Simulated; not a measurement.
# The cost of calculations on Ga31N31

The system is a supercell of composition Ga31N31. A run at the HSE06 level (62 atoms, 1×1×1 shifted k mesh) took 40 s, on one NVIDIA GB300 GPU and 8 threads of an Arm Neoverse V2. Every run below took under a minute.

Cell: 62 atoms, edges of 8.996 Å, angles of 90°, 11.74 Å³ per atom. Single point with forces, populations and analysis of states, computed with an electronic-structure code. Settings: plane waves to 420 eV with PAW; a 1×1×1 shifted k mesh; no spin polarisation; symmetry off. HSE06 took 40 s on one NVIDIA GB300 GPU and 8 threads of an Arm Neoverse V2. Result: gap 0.30 eV, largest force 0.137 eV/Å.

At one k point in this cell, the results of HSE06 may be off.

Starting cell: 62 atoms, edges of 8.996 Å, angles of 90°, 11.74 Å³ per atom. Its atoms' positions may differ from those above. Relaxation of the atoms, run with an electronic-structure code. Further output: populations. Settings: plane waves to 420 eV with PAW; a 1×1×1 shifted k mesh; no spin polarisation; symmetry off. PBEsol took 7.3 s on one NVIDIA GB300 GPU and 8 threads of an Arm Neoverse V2. Result: no gap.

The HSE06 run was launched with `dft run in.yaml --threads 8 --pin off --max-ram 118750MiB --runs-dir r --events-out ev --progress --plain --backend cuda --devices 0,`.

Each time is the wall time of a single run on a host shared with other jobs, which makes it rough. Other jobs may have used the GPU too. The times of the program are those of a development build of December 2026. Gaps lie between the cell's highest filled and lowest empty level on the k mesh. The 1×1×1 mesh is coarse, and a denser one would cost more. Results belong to these settings; their convergence is not shown here.
